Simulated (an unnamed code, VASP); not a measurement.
# How long does r²SCAN take for B2BiSb3?

The system is a crystal of composition B2BiSb3. A relaxation of cell and atoms at the r²SCAN+rVV10 level (6 atoms, 12×12×2 k mesh) took 69 min in VASP, with 1 MPI rank on an Intel Xeon.

Starting cell: 6 atoms, space group P-3m1, edges of 3.582, 3.582 and 10.878 Å, angles of 90°, 90° and 120°, 20.14 Å³ per atom. Relaxation of cell and atoms, computed with VASP 6.6.1. Settings: plane waves to 550 eV with PAW (B, Bi_d, Sb); a 12×12×2 k mesh; no spin polarisation. r²SCAN+rVV10 took 69 min with 1 MPI rank on an Intel Xeon. Result: relaxed volume 20.68 Å³/atom, no gap.

The time of r²SCAN+rVV10 includes a first relaxation with PBE, which took 7.4 min.

Starting cell: 6 atoms, space group P1, edges of 3.611, 3.614 and 10.717 Å, angles of 90.1°, 90.7° and 119.9°, 20.20 Å³ per atom. Relaxation of cell and atoms, computed with the unnamed code. Settings: plane waves to 420 eV with PAW; a 6×6×2 k mesh; no spin polarisation; PBEsol. Result: relaxed volume 22.00 Å³/atom, no gap.

Each step of the r²SCAN+rVV10 run was launched with `mpirun -np 1 vasp_std > vasp.out`.

Times are wall-clock times, each measured once on a host shared with other jobs, which makes it rough. Results belong to these settings; their convergence is not shown here.
